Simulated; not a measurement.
# How long does RPA@PBE take for Ge9H14O?

Ge9H14O has 24 atoms, and is taken here as neutral and with spin multiplicity 1. A run at the RPA@PBE/def2-TZVP level (547 basis functions) took 9.0 s, on one NVIDIA H100 GPU and 2 threads of an AMD EPYC 7R13 (Zen 3), building on an earlier run. Every run below took under ten seconds.

Neighbour distances: Ge–Ge 2.44 to 2.48 Å, Ge–O 1.67 Å, Ge–H 1.55 to 1.56 Å. Single points, computed with an electronic-structure code. Settings: def2-TZVP (547 functions); no search from other starts; started from an earlier run. Hardware for each run: one NVIDIA H100 GPU and 2 threads of an AMD EPYC 7R13 (Zen 3).
- PBE-D4 (density fitting): 4.3 s; energy −18773.94857 hartree, HOMO–LUMO gap 2.28 eV
- r²SCAN-D4 (density fitting; also forces): 5.5 s; energy −18776.73675 hartree, HOMO–LUMO gap 2.56 eV, dipole 4.18 D
- PBE0-D4 (density fitting): 6.0 s; energy −18774.43268 hartree, HOMO–LUMO gap 4.17 eV
- MP2 (82 frozen orbitals): 7.5 s; energy −18763.94411 hartree, correlation energy −2.51826 hartree
- RPA@PBE (82 frozen orbitals): 9.0 s; energy −18765.06291 hartree, correlation energy −3.90613 hartree

No ratio to PBE-D4 is drawn for the higher levels, because of different settings or a start from an earlier run.

The RPA@PBE run was launched with `dft run in.yaml --threads 2 --pin off --events-out ev --progress --plain --max-ram 32768MiB --backend cuda --devices 0, --max-vram 18GiB`.

Each time is the wall time of a single run on a host shared with other jobs, which makes it rough. Other jobs may have used the GPU too. The program was a development build of December 2026, and later builds may differ in speed. The results hold for the settings shown, and need not be converged.
